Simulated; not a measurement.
How long does CCSD(T) take for C4H9BS?

C4H9BS (SMILES B1CCSCC1) has 15 atoms, and is taken here as neutral and with spin multiplicity 1. A run at the CCSD(T)/def2-SVP level (133 basis functions) took 18 s, on 4 threads of an Arm Neoverse V1. Every run below took under a minute.

Neighbour distances include: C–S 1.82 Å, C–C 1.52 Å, B–C 1.57 Å, C–H 1.10 to 1.11 Å. Single points, run with an electronic-structure code. Hardware for each run: 4 threads of an Arm Neoverse V1.

Method   Basis                       Energy (hartree)  Correlation energy (hartree)  Wall time  Notes
MP2      def2-TZVPP (323 functions)  −579.95756        −0.95843                      12 s       10 frozen orbitals
CCSD(T)  def2-SVP (133 functions)    −579.53761        −0.87309                      18 s       10 frozen orbitals

No ratio is drawn from the two times, since the runs differ in settings.

Another geometry was used too. Neighbour distances include: C–S 1.83 to 1.84 Å, C–C 1.52 to 1.53 Å, B–C 1.57 to 1.58 Å, C–H 1.09 to 1.10 Å. Single point, run with an electronic-structure code. Settings: def2-SVP (133 functions); no search from other starts. r²SCAN-D4 took 1.8 s on 4 threads of an Arm Neoverse V1. Result: energy −580.47065 hartree.

The CCSD(T)/def2-SVP run was launched with:
    dft run input.yaml --threads 4 --pin off --max-ram 7830MiB --events-out events.jsonl --progress --plain --runs-dir runs

Each time is the wall time of a single run on a shared host, where other jobs can slow it. The times of the program are those of a development build of December 2026. Unless noted, its times include a search for a lower state from other starts. The results hold for the settings shown, and need not be converged.
